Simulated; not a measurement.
# Timings for YF3: PBE, PBE0 and more

YF3 has 4 atoms, and is taken here with a charge of −1 and with spin multiplicity 2. A run at the PBE0-D4/def2-TZVPD level (160 basis functions) took 4.3 s, on 4 threads of an Intel Xeon at 2.5 GHz, building on an earlier run.

Neighbour distances: Y–F 2.01 Å. Single points, run with an electronic-structure code. Settings: no search from other starts; core potential. Each run used 4 threads of an Intel Xeon at 2.5 GHz.

| Method | Basis | Energy (hartree) | Wall time | Notes |
| --- | --- | --- | --- | --- |
| PBE-D4 | def2-TZVPD (160 functions) | −338.01921 | 2.7 s | unrestricted; started from an earlier run |
| r²SCAN-D4 | def2-TZVPD (160 functions) | −338.18639 | 5.5 s | unrestricted; started from an earlier run |
| HSE06-D3(BJ)-ATM | def2-TZVPP (149 functions) | −337.97778 | 3.1 s | restricted open-shell; also forces |
| PBE0-D4 | def2-TZVPD (160 functions) | −337.99276 | 4.3 s | unrestricted; started from an earlier run |

No ratio to PBE-D4/def2-TZVPD is drawn for r²SCAN-D4/def2-TZVPD, HSE06-D3(BJ)-ATM/def2-TZVPP or PBE0-D4/def2-TZVPD, because of different settings or a start from an earlier run. The highest filled level lies above zero in at least one run, where the extra charge is then held only by the finite basis.

The PBE0-D4/def2-TZVPD run was launched with `dft run in.yaml --threads 4 --pin off --events-out ev --progress --plain --max-ram 3916MiB`.

Times are wall-clock times, each measured once on a host shared with other jobs, which makes it rough. The times of the program are those of a development build of December 2026. Results belong to these settings; their convergence is not shown here.
